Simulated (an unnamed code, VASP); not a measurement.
# Timings for Be10Se4S6: PBEsol, HSE06 and more

The system is an interface cell of composition Be10Se4S6. A run at the HSE06 level (20 atoms, 4×4×1 k mesh) finished in 16 min in VASP, on one NVIDIA H100 GPU and 4 MPI ranks on an AMD EPYC 7R13 (Zen 3).

Cell: 20 atoms, edges of 3.627, 3.627 and 24.007 Å, angles of 90°. Single points with forces and stress, computed with VASP 6.6.1. Settings: no spin polarisation.

| Method | Basis | k mesh | Gap (eV) | Largest force (eV/Å) | Wall time | Hardware | Notes |
| --- | --- | --- | --- | --- | --- | --- | --- |
| PBEsol | PAW (Be, S, Se), 520 eV | 6×6×1 | 2.21 | 0.012 | 2.9 min | 1 MPI rank, AMD EPYC (Zen 5) |  |
| r²SCAN | PAW (Be, S, Se), 580 eV | 4×4×1 | 2.82 | 0.023 | 7.0 min | 1 MPI rank, AMD EPYC (Zen 5) |  |
| HSE06 | PAW (Be, S, Se), 520 eV | 4×4×1 | 3.25 | 0.026 | 16 min | 1 × NVIDIA H100 + 4 MPI ranks, AMD EPYC 7R13 (Zen 3) | PRECFOCK = Fast |

No ratio to PBEsol is drawn for r²SCAN or HSE06, since the runs differ in hardware or settings. The times of r²SCAN and HSE06 include a first step with PBE, which took 1.8 min and 32 s. A busy host probably lengthened the run of HSE06.

The cell is the same as above. Single points with forces, populations and analysis of states, run with the unnamed code. Settings: a 4×4×1 k mesh; no spin polarisation. Each run used one NVIDIA H100 GPU and 2 threads of an AMD EPYC 7R13 (Zen 3).

| Method | Basis | Gap (eV) | Largest force (eV/Å) |
| --- | --- | --- | --- |
| r²SCAN | PAW, 500 eV | 2.81 | 0.031 |
| HSE06 | PAW, 420 eV | 3.25 | 0.024 |

Each step of the HSE06 (VASP) run was launched with `mpirun -np 4 vasp_std > vasp.out`.

Each time is the wall time of a single run on a host shared with other jobs, which makes it rough. Other jobs may have used the GPU too. Gaps lie between the cell's highest filled and lowest empty level on the k mesh. Results belong to these settings; their convergence is not shown here.
